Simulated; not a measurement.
# Timings for Si2H5OBr: HF and r²SCAN

Si2H5OBr has 9 atoms, and is taken here as neutral and with spin multiplicity 1. A run at the r²SCAN-D4/def2-SVP level (107 basis functions) needed 2.4 s, on 2 threads of an Arm Neoverse V1.

Neighbour distances: Si–Br 2.21 Å, Si–O 1.60 to 1.65 Å, Si–H 1.45 to 1.49 Å. No bond of normal length joins Si2H3OBr, H and H, which come within 0.80 Å. Single points, computed with an electronic-structure code. Hardware for each run: 2 threads of an Arm Neoverse V1.

| Method | Basis | Energy (hartree) | Wall time | Notes |
| --- | --- | --- | --- | --- |
| r²SCAN-D4 | def2-SVP (107 functions) | −3230.73791 | 2.4 s | no search from other starts |
| HF | STO-3G (46 functions) | −3192.60855 | 0.22 s |  |

No ratio is drawn from the two times, since the runs differ in settings.

The r²SCAN-D4/def2-SVP run was launched with `dft run input.yaml --threads 2 --pin off --max-ram 4350MiB --events-out events.jsonl --progress --plain --runs-dir runs`.

Times are wall-clock times, each measured once on a shared host, where other jobs can slow it. The program was a development build of December 2026, and later builds may differ in speed. Unless noted, its times include a search for a lower state from other starts. The results hold for the settings shown, and need not be converged.
